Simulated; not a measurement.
# Timings for C4H6Be: HF and r²SCAN

C4H6Be (SMILES [BeH][C]1=CC1C) has 11 atoms, and is taken here as neutral and with spin multiplicity 1. A run at the r²SCAN-D4/def2-SVP level (95 basis functions) needed 0.86 s, on 2 threads of an Intel Xeon 6975P-C (Granite Rapids).

Neighbour distances: C–C 1.32 to 1.54 Å, Be–C 1.66 Å, C–H 1.06 to 1.09 Å, Be–H 1.28 Å. Single points, run with an electronic-structure code. Each run used 2 threads of an Intel Xeon 6975P-C (Granite Rapids).

| Method | Basis | Energy (hartree) | Wall time | Notes |
| --- | --- | --- | --- | --- |
| r²SCAN-D4 | def2-SVP (95 functions) | −170.44201 | 0.86 s | no search from other starts |
| HF | STO-3G (31 functions) | −167.43465 | 0.10 s |  |

No cost ratio is given, since the runs differ in settings.

The r²SCAN-D4/def2-SVP run was launched with `dft run input.yaml --threads 2 --pin off --max-ram 4350MiB --events-out events.jsonl --progress --plain --runs-dir runs`.

Times are wall-clock times, each measured once on a host shared with other jobs, which makes it rough. The program was a development build of December 2026, and later builds may differ in speed. Unless noted, its times include a search for a lower state from other starts. The results hold for the settings shown, and need not be converged.
